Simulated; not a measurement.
# What r²SCAN and PBE0 cost for Si4H10O

Si4H10O (SMILES O[SiH2][SiH]([SiH3])[SiH3]) has 15 atoms, and is taken here as neutral and with spin multiplicity 3, which need not be its ground state. A run at the PBE0/def2-SVPD level (199 basis functions) finished in 28 s, on 2 threads of an Intel Xeon Platinum 8375C (Ice Lake). Every run below took under a minute.

Neighbour distances: Si–Si 2.34 to 2.35 Å, Si–O 1.68 Å, Si–H 1.49 to 1.50 Å, O–H 0.97 Å. Single point, computed with an electronic-structure code. Settings: def2-SVPD (199 functions); unrestricted. PBE0 took 28 s on 2 threads of an Intel Xeon Platinum 8375C (Ice Lake). Result: energy −1238.05710 hartree.

Another geometry was used too. Neighbour distances: Si–Si 2.31 to 2.33 Å, Si–O 1.63 Å, Si–H 1.46 to 1.49 Å, O–H 0.95 Å. Single point, computed with an electronic-structure code. Settings: def2-SVP (136 functions); unrestricted; no search from other starts. r²SCAN-D4 took 7.5 s on 2 threads of an Intel Xeon Platinum 8375C (Ice Lake). Result: energy −1238.45511 hartree.

The PBE0/def2-SVPD run was launched with `dft run input.yaml --threads 2 --pin off --max-ram 5220MiB --events-out events.jsonl --progress --plain --runs-dir runs`.

Each time is the wall time of a single run on a shared host, where other jobs can slow it. The times of the program are those of a development build of December 2026. Unless noted, its times include a search for a lower state from other starts. The results hold for the settings shown, and need not be converged.
